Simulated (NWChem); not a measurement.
# C4H6Ge at 3 levels of theory: results, times and hardware

C4H6Ge (SMILES C1=[CH][GeH2][CH]=C1) has 11 atoms, and is taken here as neutral and with spin multiplicity 1. A run at the PBE0/6-311G** level (152 basis functions) took 49 s in NWChem, on 1 thread of an Intel Xeon 6975P-C (Granite Rapids). Every run below took under a minute.

Neighbour distances: Ge–C 1.94 Å, C–C 1.34 to 1.48 Å, Ge–H 1.54 Å, C–H 1.08 to 1.09 Å. Single points with forces, run with NWChem 7.3.0.

| Method | Basis | Energy (hartree) | HOMO–LUMO gap (eV) | Dipole (D) | Wall time | Hardware | Notes |
| --- | --- | --- | --- | --- | --- | --- | --- |
| HF | 3-21G (70 functions) | −2219.40749 | – | – | 5.4 s | 1 thread, AMD EPYC 9R45 (Zen 5) |  |
| B3LYP | 6-31G* (107 functions) | −2232.74627 | 5.06 | 0.50 | 26 s | 1 thread, AMD EPYC 9R45 (Zen 5) | Cartesian functions |
| PBE0 | 6-311G** (152 functions) | −2232.52768 | 5.43 | 0.42 | 49 s | 1 thread, Intel Xeon 6975P-C (Granite Rapids) |  |

No ratio to HF/3-21G is drawn for B3LYP/6-31G* or PBE0/6-311G**, since the runs differ in hardware or settings.

The PBE0/6-311G** run was launched with `python run.py`.

Each time is the wall time of a single run on a host shared with other jobs, which makes it rough. The results hold for the settings shown, and need not be converged.
